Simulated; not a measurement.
# How long does RPA@PBE take for In9?

In9 has 9 atoms, and is taken here with a charge of +1 and with spin multiplicity 1. A run at the RPA@PBE/def2-SVP level (234 basis functions) took 30 s, on 4 threads of an Arm Neoverse V1, building on an earlier run. Every run below took under five minutes.

Neighbour distances: In–In 2.85 to 3.50 Å. Single points, computed with an electronic-structure code. Settings: no search from other starts. Hardware for each run: 4 threads of an Arm Neoverse V1.

| Method | Basis | Energy (hartree) | Correlation energy (hartree) | HOMO–LUMO gap (eV) | Wall time | Notes |
| --- | --- | --- | --- | --- | --- | --- |
| PBE-D4 | def2-SVP (234 functions) | −1711.39535 | – | 0.81 | 10 s | core potential; started from an earlier run; also forces |
| r²SCAN-D4 | def2-SVP (234 functions) | −1711.94716 | – | 0.96 | 20 s | core potential; started from an earlier run |
| HF | STO-3G (243 functions) | −51145.82751 | – | 4.54 | 80 s |  |
| B3LYP-D4 | def2-SVP (234 functions) | −1711.94465 | – | 1.55 | 23 s | core potential; started from an earlier run |
| BHLYP-D4 | def2-SVP (234 functions) | −1710.61462 | – | 2.71 | 23 s | core potential; started from an earlier run |
| PBE0-D4 | def2-SVP (234 functions) | −1711.33895 | – | 1.79 | 27 s | core potential; started from an earlier run |
| MP2 | def2-SVP (234 functions) | −1703.72574 | −0.85646 | – | 32 s | 36 frozen orbitals; core potential; started from an earlier run |
| RPA@PBE | def2-SVP (234 functions) | −1704.04098 | −1.28522 | – | 30 s | 36 frozen orbitals; core potential; started from an earlier run |

No ratio to PBE-D4/def2-SVP is drawn for the higher levels, since the runs differ in settings.

The RPA@PBE/def2-SVP run was launched with `dft run in.yaml --threads 4 --pin off --events-out ev --progress --plain --max-ram 6963MiB`.

Times are wall-clock times, each measured once on a host shared with other jobs, which makes it rough. The program was a development build of December 2026, and later builds may differ in speed. The results hold for the settings shown, and need not be converged.
